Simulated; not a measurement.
# What PBE and r²SCAN cost for VMn2O3

The system is a crystal of composition VMn2O3. A run at the r²SCAN level (6 atoms, 12×12×4 k mesh) needed 6.3 min, on 1 thread of an Intel Xeon at 2.7 GHz. Every run below took under ten minutes.

Cell: 6 atoms, space group P4mm, edges of 2.821, 2.821 and 7.790 Å, angles of 90°, 10.33 Å³ per atom. Single points with forces, stress and populations, computed with an electronic-structure code. Settings: a 12×12×4 k mesh; spin-polarised. Each one ran with 1 thread of an Intel Xeon at 2.7 GHz.
- PBE (plane waves to 420 eV with PAW; also bands on a path, DOS, Bader charges and fields on a grid): 3.2 min; no gap, pressure 0.0 GPa, largest force 0.004 eV/Å, net moment 5.19 μB
- r²SCAN (plane waves to 500 eV with PAW): 6.3 min; no gap, pressure 5.3 GPa, largest force 1.815 eV/Å, net moment 5.93 μB

No ratio is drawn from the two times, since the runs differ in settings.

The r²SCAN run was launched with `dft run input.yaml --threads 1 --pin off --max-ram 2560MiB --backend cpu --events-out ev --progress --plain --runs-dir out`.

Each time is the wall time of a single run on a host shared with other jobs, which makes it rough. The program was a development build of December 2026, and later builds may differ in speed. With spin, its times can include a search for a lower state. Some runs may not have reached the lowest state. Results belong to these settings; their convergence is not shown here.
